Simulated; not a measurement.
# The cost of calculations on C8H22OSn

C8H22OSn has 32 atoms, and is taken here as neutral and with spin multiplicity 1. A run at the CCSD(T)/def2-TZVP level (448 basis functions) needed 67 s, on one NVIDIA H100 GPU and 4 threads of an AMD EPYC 7R13 (Zen 3). Every run below took under five minutes.

Neighbour distances: Sn–C 2.17 to 2.18 Å, C–C 1.52 Å, O–H 0.96 Å, C–H 1.10 Å. No bond of normal length joins C8H20Sn and H2O, which come within 2.39 Å. Single points, computed with an electronic-structure code. Settings: core potential. Each one ran with one NVIDIA H100 GPU and 4 threads of an AMD EPYC 7R13 (Zen 3).

| Method | Basis | Energy (hartree) | Dipole (D) | Wall time | Notes |
| --- | --- | --- | --- | --- | --- |
| LDA | def2-TZVPP | −603.82913 | 1.79 | 4.1 s | also forces |
| PBE-D4 | def2-TZVPP | −607.24416 | 1.76 | 3.4 s | also forces |
| B97M-V | def2-TZVPP | −607.75412 | 1.81 | 6.5 s | also forces |
| r²SCAN-D4 | def2-TZVPP | −607.61332 | 1.79 | 4.0 s | also forces |
| B3LYP-D4 | def2-TZVPP | −607.90700 | 1.82 | 4.2 s | also forces |
| PBE0-D4 | def2-TZVPP | −607.31670 | 1.82 | 4.4 s | also forces |
| ωB97M-V | def2-TZVPP | −607.49324 | 1.84 | 7.0 s | also forces |
| B2PLYP | def2-TZVPP | −607.19204 | – | 5.0 s |  |
| MP2 | def2-TZVPP | −606.13097 | – | 3.8 s |  |
| CCSD(T) | def2-TZVP (448 functions) | −606.23733 | – | 67 s |  |

No ratio to PBE-D4/def2-TZVPP is drawn for the higher levels, because of different settings or a GPU on a shared host.

Each time is the wall time of a single run on a host shared with other jobs, which makes it rough. Other jobs may have used the GPU too. The times of the program are those of a development build of December 2026. Unless noted, its times include a search for a lower state from other starts. The results hold for the settings shown, and need not be converged.
